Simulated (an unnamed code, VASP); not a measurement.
# Timings for Sn: PBE, B3LYP and more

The system is a crystal of composition Sn. A relaxation of cell and atoms at the B3LYP level (2 atoms, 4×4×4 k mesh) needed 2.3 min in the unnamed code, on 2 threads of an Intel Xeon at 2.5 GHz (Skylake/Cascade Lake).

Starting cell: 2 atoms, space group Fd-3m, edges of 4.573 Å, angles of 60°, 33.80 Å³ per atom. Relaxations of cell and atoms, run with the unnamed code. Settings: no spin polarisation.

| Method | Basis | k mesh | Relaxed volume (Å³/atom) | Gap (eV) | Wall time | Hardware | Notes |
| --- | --- | --- | --- | --- | --- | --- | --- |
| BLYP | PAW, 420 eV | 7×7×7 | 39.62 | none | 11 s | 2 threads, Intel Xeon at 2.5 GHz (Skylake/Cascade Lake) |  |
| PBE-D3(BJ) | PAW, 420 eV | 7×7×7 | 35.51 | none | 14 s | 2 threads, Intel Xeon at 2.5 GHz (Skylake/Cascade Lake) |  |
| r²SCAN | PAW, 500 eV | 7×7×7 | 35.41 | none | 10 s | 2 threads, Arm Neoverse V2 |  |
| B3LYP | PAW, 420 eV | 4×4×4 | 37.57 | none | 2.3 min | 2 threads, Intel Xeon at 2.5 GHz (Skylake/Cascade Lake) |  |
| HSE06 | PAW, 420 eV | 4×4×4 | 35.62 | none | 3.1 min | 2 threads, Intel Xeon at 2.5 GHz (Skylake/Cascade Lake) |  |
| PBE0 | PAW, 420 eV | 4×4×4 | 35.48 | none | 4.3 min | 2 threads, Intel Xeon at 2.5 GHz (Skylake/Cascade Lake) | also fields on a grid |

No ratio to PBE-D3(BJ) is drawn for the higher levels, since the runs differ in hardware or settings.

Another cell: 2 atoms, space group Fd-3m, edges of 4.621 Å, angles of 60°, 34.90 Å³ per atom. Single points, run with VASP 6.6.1. Settings: no spin polarisation.

| Method | Basis | k mesh | Gap (eV) | Pressure (GPa) | Hardware | Notes |
| --- | --- | --- | --- | --- | --- | --- |
| PBE | PAW (Sn_d_GW), 420 eV | 8×8×8 | none | 2.1 | 4 MPI ranks, Intel Xeon 6975P-C (Granite Rapids) | also bands on a path |
| r²SCAN+rVV10 | PAW (Sn_d), 550 eV | 6×6×6 | none | 0.0 | 1 MPI rank, Intel Xeon Platinum 8481C (Sapphire Rapids) | also fields on a grid |
| HF | PAW (Sn_d), 520 eV | 6×6×6 | 4.77 | 1.6 | 4 MPI ranks, AMD EPYC 9R45 (Zen 5) | PRECFOCK = Fast; also bands on a path |
| PBE0 | PAW (Sn_d), 520 eV | 6×6×6 | 0.34 | 0.2 | 4 MPI ranks, Intel Xeon 6975P-C (Granite Rapids) | PRECFOCK = Fast; also bands on a path |

Another cell: 2 atoms, space group Fd-3m, edges of 4.624 Å, angles of 60°, 34.96 Å³ per atom. Single points with forces, bands on a path and populations, run with the unnamed code. Settings: a 6×6×6 k mesh; no spin polarisation.

| Method | Basis | Gap (eV) | Wall time | Hardware |
| --- | --- | --- | --- | --- |
| PBE | PAW, 420 eV | none | 2.1 s | 1 × NVIDIA H100 + 2 threads, AMD EPYC 7R13 (Zen 3) |
| r²SCAN | PAW, 500 eV | none | 2.3 s | 1 × NVIDIA GB300 + 8 threads, Arm Neoverse V2 |
| PBE0 | PAW, 420 eV | none | 6.1 s | 1 × NVIDIA H100 + 2 threads, AMD EPYC 7R13 (Zen 3) |

No ratio to PBE is drawn for r²SCAN or PBE0, because of different hardware or settings or a GPU on a shared host.

The B3LYP run was launched with `dft run input.yaml --threads 2 --pin off --max-ram 5632MiB --backend cpu --events-out ev --progress --plain --runs-dir out`.

Times are wall-clock times, each measured once on a host shared with other jobs, which makes it rough. Other jobs may have used the GPU too. The unnamed code was a development build of December 2026, and later builds may differ in speed. Gaps are read on the k mesh, which can miss the band edges. The results hold for the settings shown, and need not be converged.
